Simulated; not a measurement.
# YHf31O64: results and run times by method

The system is a supercell of composition YHf31O64 with a charge of +1 per cell. A run at the HSE06 level (96 atoms, 1×1×1 shifted k mesh) finished in 1.8 min, on one NVIDIA GB200 GPU and 8 threads of an Arm Neoverse V2. Every run below took under five minutes.

Cell: 96 atoms, edges of 10.192, 10.353 and 10.541 Å, angles of 90°, 99.6° and 90°, 11.42 Å³ per atom. Single point with forces, populations and analysis of states, computed with an electronic-structure code. Settings: plane waves to 420 eV with PAW; a 1×1×1 shifted k mesh; spin-polarised; symmetry off. HSE06 took 1.8 min on one NVIDIA GB200 GPU and 8 threads of an Arm Neoverse V2. Result: gap 0.47 eV, largest force 0.254 eV/Å.

At one k point in this cell, the results of HSE06 may be off.

Starting cell: 96 atoms, edges of 10.192, 10.353 and 10.541 Å, angles of 90°, 99.6° and 90°, 11.42 Å³ per atom. Its atoms' positions may differ from those above. Relaxation of the atoms, run with an electronic-structure code. Further output: populations. Settings: plane waves to 420 eV with PAW; a 1×1×1 shifted k mesh; spin-polarised; symmetry off. PBEsol took 8.8 s on one NVIDIA GB200 GPU and 8 threads of an Arm Neoverse V2. Result: gap 0.13 eV.

The HSE06 run was launched with `dft run in.yaml --threads 8 --pin off --max-ram 118750MiB --runs-dir r --events-out ev --progress --plain --backend cuda --devices 0, --max-vram 170GiB`.

Times are wall-clock times, each measured once on a shared host, where other jobs can slow it. Other jobs may have used the GPU too. The program was a development build of December 2026, and later builds may differ in speed. With spin, its times can include a search for a lower state. Gaps lie between the cell's highest filled and lowest empty level on the k mesh. Some runs may not have reached the lowest state. The results hold for the settings shown, and need not be converged.
